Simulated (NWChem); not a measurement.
# CH3BF2S at 3 levels of theory: results, times and hardware

CH3BF2S (SMILES BSC(F)F) has 8 atoms, and is taken here as neutral and with spin multiplicity 1. A run at the B3LYP/6-31G* level (85 basis functions) finished in 51 s in NWChem, on 1 thread of an Intel Xeon Platinum 8259CL (Cascade Lake). Every run below took under a minute.

Neighbour distances include: C–S 1.85 Å, B–S 1.75 Å, C–F 1.34 Å, C–H 1.10 Å. Single points, computed with NWChem 7.3.0. Hardware for each run: 1 thread of an Intel Xeon Platinum 8259CL (Cascade Lake).

| Method | Basis | Energy (hartree) | Correlation energy (hartree) | HOMO–LUMO gap (eV) | Dipole (D) | Wall time | Notes |
| --- | --- | --- | --- | --- | --- | --- | --- |
| HF | 6-31G** (89 functions) | −660.68395 | – | 13.69 | 1.99 | 35 s | also forces |
| B3LYP | 6-31G* (85 functions) | −662.62963 | – | 6.81 | 1.34 | 51 s | Cartesian functions; also forces |
| CCSD(T) | STO-3G (32 functions) | −652.98572 | −0.19346 | – | – | 11 s | 9 frozen orbitals |

No ratio to HF/6-31G** is drawn for B3LYP/6-31G* or CCSD(T)/STO-3G, since the runs differ in settings.

The B3LYP/6-31G* run was launched with `nwchem nw.nw > nw.out`.

Each time is the wall time of a single run on a shared host, where other jobs can slow it. Results belong to these settings; their convergence is not shown here.
